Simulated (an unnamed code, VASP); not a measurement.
# YbNiAl2: results and run times by method

The system is a periodic cell of composition YbNiAl2. A run at the r²SCAN level (24 atoms, 3×3×3 k mesh) finished in 3.1 min in the unnamed code, on 8 threads of an Intel Xeon 6975P-C (Granite Rapids).

Cell: 24 atoms, space group Cmcm, edges of 7.845, 7.845 and 8.044 Å, angles of 67.5°, 67.5° and 79.7°, 17.59 Å³ per atom. Single point with forces, stress and populations, computed with the unnamed code. Settings: plane waves to 500 eV with PAW; a 3×3×3 k mesh; spin-polarised. r²SCAN took 3.1 min on 8 threads of an Intel Xeon 6975P-C (Granite Rapids). Result: no gap, pressure 0.0 GPa, largest force 0.020 eV/Å, net moment 1.84 μB.

Another cell: 24 atoms, space group Cmcm, edges of 7.047, 7.876 and 7.876 Å, angles of 100.1°, 90° and 90°, 17.93 Å³ per atom. Single point with forces, stress and fields on a grid, computed with VASP 6.6.1. Settings: plane waves to 600 eV with PAW (Al, Ni, Yb); a 3×3×3 k mesh; no spin polarisation; PBE on one NVIDIA H100 GPU and 1 MPI rank on an AMD EPYC 7R13 (Zen 3). Result: no gap, pressure −0.4 GPa, largest force 0.035 eV/Å.

The r²SCAN run was launched with `dft run input.yaml --threads 8 --pin off --max-ram 14336MiB --backend cpu --events-out ev --progress --plain --runs-dir out`.

Times are wall-clock times, each measured once on a shared host, where other jobs can slow it. The times of the unnamed code are those of a development build of December 2026. Some runs may not have reached the lowest state. The results hold for the settings shown, and need not be converged.
